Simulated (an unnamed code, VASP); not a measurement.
# InSb: results and run times by method

The system is a crystal of composition InSb. A run at the HSE06 level (4 atoms, 6×6×2 k mesh) took 46 s in the unnamed code, on 4 threads of an Arm Neoverse N1.

Cell: 4 atoms, space group P6_3/mmc, edges of 4.227, 4.227 and 7.371 Å, angles of 90°, 90° and 120°, 28.51 Å³ per atom. Single points with forces and stress, run with the unnamed code. Settings: no spin polarisation.

| Method | Basis | k mesh | Gap (eV) | Pressure (GPa) | Wall time | Hardware | Notes |
| --- | --- | --- | --- | --- | --- | --- | --- |
| PBE | PAW, 420 eV | 6×6×2 | none | 1.3 | 1.7 s | 4 threads, Arm Neoverse N1 |  |
| r²SCAN | PAW, 500 eV | 12×12×4 | none | 0.0 | 4.5 s | 2 threads, AMD EPYC 9R45 (Zen 5) | also bands on a path |
| HSE06 | PAW, 420 eV | 6×6×2 | none | −0.7 | 46 s | 4 threads, Arm Neoverse N1 |  |

At the same numerical settings on the same kind of machine, HSE06 took about 27 times as long as PBE. No ratio to PBE is drawn for r²SCAN, since the runs differ in hardware and settings.

Starting cell: 4 atoms, space group P6_3/mmc, edges of 5.109, 5.109 and 6.224 Å, angles of 90°, 90° and 120°, 35.17 Å³ per atom. Relaxation of cell and atoms, computed with VASP 6.6.1. Settings: plane waves to 600 eV with PAW (In_d, Sb); a 6×6×4 k mesh; no spin polarisation. r²SCAN result: relaxed volume 34.04 Å³/atom, no gap.

The HSE06 run was launched with `dft run input.yaml --threads 4 --pin off --max-ram 3686MiB --backend cpu --events-out ev --progress --plain --runs-dir out`.

Each time is the wall time of a single run on a host shared with other jobs, which makes it rough. The times of the unnamed code are those of a development build of December 2026. The results hold for the settings shown, and need not be converged.
